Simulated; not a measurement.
# Li8S4: results and run times by method

Li8S4 has 12 atoms, and is taken here as neutral and with spin multiplicity 3, which need not be its ground state. A run at the CCSD(T)/def2-SVP level (144 basis functions) needed 2.8 min, on 4 threads of an Intel Xeon Platinum 8259CL (Cascade Lake), building on an earlier run.

Neighbour distances: Li–S 2.24 to 2.63 Å, Li–Li 2.44 to 3.15 Å. Single points, run with an electronic-structure code. Settings: unrestricted; no search from other starts. Hardware for each run: 4 threads of an Intel Xeon Platinum 8259CL (Cascade Lake).

| Method | Basis | Energy (hartree) | Correlation energy (hartree) | Wall time | Notes |
| --- | --- | --- | --- | --- | --- |
| PBE-D4 | def2-TZVP (260 functions) | −1652.63472 | – | 12 s | started from an earlier run |
| r²SCAN-D4 | def2-TZVP (260 functions) | −1653.35802 | – | 23 s | started from an earlier run |
| HF | STO-3G (76 functions) | −1632.21743 | – | 1.9 s |  |
| B3LYP-D4 | def2-TZVP (260 functions) | −1653.63082 | – | 27 s | started from an earlier run |
| LC-ωPBE | def2-TZVP (260 functions) | −1652.90745 | – | 25 s | started from an earlier run |
| PBE0-D4 | def2-TZVP (260 functions) | −1652.79592 | – | 25 s | started from an earlier run |
| MP2 | def2-TZVP (260 functions) | −1651.29255 | −1.02503 | 21 s | 20 frozen orbitals; started from an earlier run |
| CCSD(T) | def2-SVP (144 functions) | −1650.37769 | −0.67339 | 2.8 min | 20 frozen orbitals; started from an earlier run |

No ratio to PBE-D4/def2-TZVP is drawn for the higher levels, because of different settings or a start from an earlier run.

The CCSD(T)/def2-SVP run was launched with `dft run in.yaml --threads 4 --pin off --events-out ev --progress --plain --max-ram 8704MiB`.

Times are wall-clock times, each measured once on a host shared with other jobs, which makes it rough. The program was a development build of December 2026, and later builds may differ in speed. Results belong to these settings; their convergence is not shown here.
